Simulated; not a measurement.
# Timings for Cu31SnO16: PBEsol and HSE06

The system is a supercell of composition Cu31SnO16. A run at the HSE06 level (48 atoms, 1×1×1 shifted k mesh) finished in 30 s, on one NVIDIA GB200 GPU and 8 threads of an Arm Neoverse V2. Every run below took under a minute.

Cell: 48 atoms, edges of 8.445 Å, angles of 90°, 12.55 Å³ per atom. Single point with forces, populations and analysis of states, run with an electronic-structure code. Settings: plane waves to 420 eV with PAW; a 1×1×1 shifted k mesh; spin-polarised; symmetry off. HSE06 took 30 s on one NVIDIA GB200 GPU and 8 threads of an Arm Neoverse V2. Result: gap 0.79 eV, largest force 0.128 eV/Å, net moment 1.00 μB.

At one k point in this cell, the results of HSE06 may be off.

Starting cell: 48 atoms, edges of 8.445 Å, angles of 90°, 12.55 Å³ per atom. Its atoms' positions may differ from those above. Relaxation of the atoms, computed with an electronic-structure code. Further output: populations. Settings: plane waves to 420 eV with PAW; a 1×1×1 shifted k mesh; spin-polarised; symmetry off. PBEsol took 8.5 s on one NVIDIA GB200 GPU and 8 threads of an Arm Neoverse V2. Result: gap 0.13 eV, net moment 1.00 μB.

The HSE06 run was launched with `dft run in.yaml --threads 8 --pin off --max-ram 118750MiB --runs-dir r --events-out ev --progress --plain --backend cuda --devices 0, --max-vram 170GiB`.

Each time is the wall time of a single run on a host shared with other jobs, which makes it rough. Other jobs may have used the GPU too. The program was a development build of December 2026, and later builds may differ in speed. With spin, its times can include a search for a lower state. Gaps lie between the cell's highest filled and lowest empty level on the k mesh. The 1×1×1 mesh is coarse, and a denser one would cost more. The results hold for the settings shown, and need not be converged.
